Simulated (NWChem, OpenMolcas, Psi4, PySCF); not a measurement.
# The cost of calculations on C4H8

C4H8 (SMILES C=CCC) has 12 atoms, and is taken here as neutral and with spin multiplicity 3, which need not be its ground state. A run at the CCSD(T)/6-31G* level (72 basis functions) took 50 s in Psi4, on 1 thread of an Intel Xeon Platinum 8488C (Sapphire Rapids).

Neighbour distances: C–C 1.33 to 1.52 Å, C–H 1.08 to 1.10 Å. Single points, run with Psi4 1.11. Settings: 6-31G* (72 functions); unrestricted.

| Method | Energy (hartree) | Correlation energy (hartree) | Dipole (D) | Wall time | Hardware | Notes |
| --- | --- | --- | --- | --- | --- | --- |
| PBE | −156.81164 | – | 0.24 | 28 s | 1 thread, Intel Xeon 6975P-C (Granite Rapids) | also forces |
| r²SCAN | −156.94510 | – | 0.18 | 54 s | 1 thread, Intel Xeon 6975P-C (Granite Rapids) |  |
| HF | −155.97463 | – | 0.06 | 4.8 s | 1 thread, Intel Xeon Platinum 8375C (Ice Lake) | also forces |
| HSE06 | −156.86485 | – | 0.16 | 1.9 min | 1 thread, Intel Xeon Platinum 8375C (Ice Lake) | also forces |
| PBE0 | −156.85127 | – | 0.17 | 55 s | 1 thread, Intel Xeon Platinum 8259CL (Cascade Lake) | also forces |
| ωB97M-V | −156.93957 | – | 0.16 | 5.3 min | 1 thread, Intel Xeon Platinum 8488C (Sapphire Rapids) |  |
| DSD-PBEP86 | −156.65004 | – | – | 23 s | 1 thread, Intel Xeon 6975P-C (Granite Rapids) | 4 frozen orbitals; density fitting for correlation |
| MP2 | −156.44005 | −0.46541 | – | 6.9 s | 1 thread, Intel Xeon Platinum 8375C (Ice Lake) | 4 frozen orbitals |
| MP3 | −156.48697 | −0.51233 | – | 6.3 s | 1 thread, Intel Xeon 6975P-C (Granite Rapids) | 4 frozen orbitals |
| CCSD | −156.49796 | −0.52333 | – | 38 s | 1 thread, Intel Xeon Platinum 8375C (Ice Lake) | 4 frozen orbitals |
| CCSD(T) | −156.51111 | −0.53647 | – | 50 s | 1 thread, Intel Xeon Platinum 8488C (Sapphire Rapids) | 4 frozen orbitals |

At the same numerical settings on the same kind of machine, CCSD took about 5.6 times as long as MP2. No ratio to MP2 is drawn for MP3 or CCSD(T), since the runs differ in hardware or settings. MP2 gives 87 % of the correlation energy of CCSD(T).

The geometry is the same as above. Single points, run with PySCF 2.14.0. Settings: 6-31G* (72 functions); unrestricted. Each one ran with 1 thread of an Arm Neoverse V1.

| Method | Energy (hartree) | Correlation energy (hartree) | Dipole (D) | Notes |
| --- | --- | --- | --- | --- |
| PBE | −156.81164 | – | 0.24 |  |
| r²SCAN | −156.94509 | – | 0.18 |  |
| B3LYP | −157.05032 | – | 0.18 |  |
| CCSD(T) | −156.51111 | −0.53647 | – | 4 frozen orbitals |

No ratio to PBE is drawn for r²SCAN, B3LYP or CCSD(T), because of possibly different loads on the hosts.

The geometry is the same as above. Single points, computed with OpenMolcas 26.06. Settings: 6-31G* (72 functions). Each one ran with 1 thread of an Intel Xeon 6975P-C (Granite Rapids).

| Method | Energy (hartree) | Dipole (D) | Notes |
| --- | --- | --- | --- |
| PBE | −156.81164 | 0.24 | unrestricted |
| r²SCAN | −156.94509 | 0.18 | unrestricted |
| HF | −155.97463 | 0.06 | unrestricted |
| PBE0 | −156.85127 | 0.17 | unrestricted |
| CCSD(T) | −156.51105 | – | 4 frozen orbitals; restricted open-shell |

The geometry is the same as above. Single points, computed with NWChem 7.3.0. Settings: 6-31G* (72 functions); unrestricted.

| Method | Energy (hartree) | Correlation energy (hartree) | Dipole (D) | Hardware | Notes |
| --- | --- | --- | --- | --- | --- |
| PBE | −156.81164 | – | 0.24 | 1 thread, Intel Xeon Platinum 8488C (Sapphire Rapids) |  |
| M06-L | −157.01800 | – | 0.15 | 1 thread, Intel Xeon Platinum 8488C (Sapphire Rapids) |  |
| HF | −155.97463 | – | 0.06 | 1 thread, Intel Xeon 6975P-C (Granite Rapids) |  |
| PBE0 | −156.85127 | – | 0.17 | 1 thread, Intel Xeon Platinum 8488C (Sapphire Rapids) |  |
| B2PLYP | −156.83407 | – | – | 1 thread, Intel Xeon Platinum 8375C (Ice Lake) | 4 frozen orbitals |
| MP2 | −156.44005 | −0.46541 | – | 1 thread, Intel Xeon 6975P-C (Granite Rapids) | 4 frozen orbitals |
| MP3 | −156.48697 | −0.51233 | – | 1 thread, Intel Xeon Platinum 8375C (Ice Lake) | 4 frozen orbitals |
| CCSD | −156.49796 | −0.52333 | – | 1 thread, Intel Xeon 6975P-C (Granite Rapids) | 4 frozen orbitals |

MP2 gives 89 % of the correlation energy of CCSD.

The CCSD(T) (Psi4) run was launched with `psi4 -n 1 c4h8.dat c4h8.out`.

Each time is the wall time of a single run on a host shared with other jobs, which makes it rough. The results hold for the settings shown, and need not be converged.
